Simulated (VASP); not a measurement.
# How long does r²SCAN take for Na2CaP2O7?

The system is a periodic cell of composition Na2CaP2O7. A run at the r²SCAN level (24 atoms, 4×4×3 k mesh) needed 8.7 min in VASP, on one NVIDIA H100 GPU and 4 MPI ranks on an AMD EPYC 7R13 (Zen 3). Every run below took under ten minutes.

Cell: 24 atoms, space group P-1, edges of 5.467, 7.180 and 8.929 Å, angles of 69.4°, 89.1° and 88.9°, 13.66 Å³ per atom. Single points with forces, stress and field gradients, run with VASP 6.6.1. Settings: a 4×4×3 k mesh; no spin polarisation. Hardware for each run: one NVIDIA H100 GPU and 4 MPI ranks on an AMD EPYC 7R13 (Zen 3).

| Method | Basis | Gap (eV) | Pressure (GPa) | Largest force (eV/Å) | Wall time |
| --- | --- | --- | --- | --- | --- |
| PBE | PAW (Ca_sv, Na_pv, O, P), 520 eV | 4.96 | 0.1 | 0.064 | 3.9 min |
| r²SCAN | PAW (Ca_sv, Na_pv, O, P), 580 eV | 5.59 | −4.6 | 0.700 | 8.7 min |

No ratio is drawn from the two times, since the runs differ in settings. The time of r²SCAN includes a first step with PBE, which took 4.1 min. A busy host probably lengthened the runs of PBE and r²SCAN.

Each step of the r²SCAN run was launched with `mpirun -np 4 vasp_std > vasp.out`.

Each time is the wall time of a single run on a shared host, where other jobs can slow it. Other jobs may have used the GPU too. Gaps are read on the k mesh, which can miss the band edges. Results belong to these settings; their convergence is not shown here.
